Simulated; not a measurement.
# The cost of calculations on CH6Cl2Si2

CH6Cl2Si2 has 11 atoms, and is taken here as neutral and with spin multiplicity 1. A run at the CCSD(T)/def2-TZVPP level (283 basis functions) finished in 2.9 s, on one NVIDIA H100 GPU and 4 threads of an AMD EPYC 7R13 (Zen 3). Every run below took under a minute.

Neighbour distances include: Si–Cl 2.06 Å, Si–Si 2.34 Å, Si–C 1.85 Å, Si–H 1.48 to 1.49 Å. The geometry need not be a minimum. Single points, computed with an electronic-structure code.

| Method | Basis | Energy (hartree) | Correlation energy (hartree) | HOMO–LUMO gap (eV) | Wall time | Hardware | Notes |
| --- | --- | --- | --- | --- | --- | --- | --- |
| LDA | def2-TZVPP (283 functions) | −1535.58222 | – | – | 2.1 s | 4 threads, AMD EPYC 7R13 (Zen 3) |  |
| PBE-D4 | def2-TZVPP (283 functions) | −1540.55375 | – | – | 2.7 s | 4 threads, AMD EPYC 7R13 (Zen 3) |  |
| B97M-V | def2-TZVPP (283 functions) | −1540.90173 | – | – | 8.0 s | 4 threads, AMD EPYC 7R13 (Zen 3) |  |
| r²SCAN-D4 | def2-TZVPP (283 functions) | −1541.14816 | – | – | 4.3 s | 4 threads, AMD EPYC 7R13 (Zen 3) |  |
| B3LYP-D4 | def2-TZVPP (283 functions) | −1541.37615 | – | – | 4.5 s | 4 threads, AMD EPYC 7R13 (Zen 3) |  |
| PBE0-D4 | def2-TZVPP (283 functions) | −1540.69618 | – | 7.82 | 4.9 s | 4 threads, AMD EPYC 7R13 (Zen 3) |  |
| ωB97M-V | def2-TZVPP (283 functions) | −1541.16443 | – | – | 13 s | 4 threads, AMD EPYC 7R13 (Zen 3) |  |
| PBE-QIDH | def2-TZVPP (283 functions) | −1540.34578 | – | – | 13 s | 4 threads, AMD EPYC 7R13 (Zen 3) | 21 frozen orbitals |
| MP2 | def2-QZVPP (517 functions) | −1539.32671 | −0.87099 | – | 3.0 s | 1 × NVIDIA H100 + 4 threads, AMD EPYC 7R13 (Zen 3) | 21 frozen orbitals |
| RPA@PBE | def2-TZVPP (283 functions) | −1539.73797 | −1.39380 | – | 9.5 s | 4 threads, AMD EPYC 7R13 (Zen 3) | 21 frozen orbitals |
| CCSD(T) | def2-TZVPP (283 functions) | −1539.32091 | −0.91038 | – | 2.9 s | 1 × NVIDIA H100 + 4 threads, AMD EPYC 7R13 (Zen 3) | 21 frozen orbitals |

No ratio to PBE-D4/def2-TZVPP is drawn for the higher levels, because of different hardware or settings or possibly different loads on the hosts. A busy host probably lengthened the runs of LDA/def2-TZVPP, PBE-QIDH/def2-TZVPP and RPA@PBE/def2-TZVPP.

Neighbour distances at the start include: Si–Cl 2.06 to 2.09 Å, Si–Si 2.34 Å, Si–C 1.85 Å, Si–H 1.48 to 1.49 Å. Geometry optimisation, computed with an electronic-structure code. Settings: def2-TZVP (215 functions). PBE0-D4 took 17 s on one NVIDIA H100 GPU and 4 threads of an AMD EPYC 7R13 (Zen 3). Result: energy −1540.69445 hartree, dipole 1.98 D.

The CCSD(T)/def2-TZVPP run was launched with `dft run in.yaml --threads 4 --pin off --events-out ev --progress --plain --max-ram 46080MiB --backend cuda --devices 0, --max-vram 37GiB`.

Each time is the wall time of a single run on a host shared with other jobs, which makes it rough. Other jobs may have used the GPU too. The program was a development build of December 2026, and later builds may differ in speed. Unless noted, its times include a search for a lower state from other starts. Results belong to these settings; their convergence is not shown here.
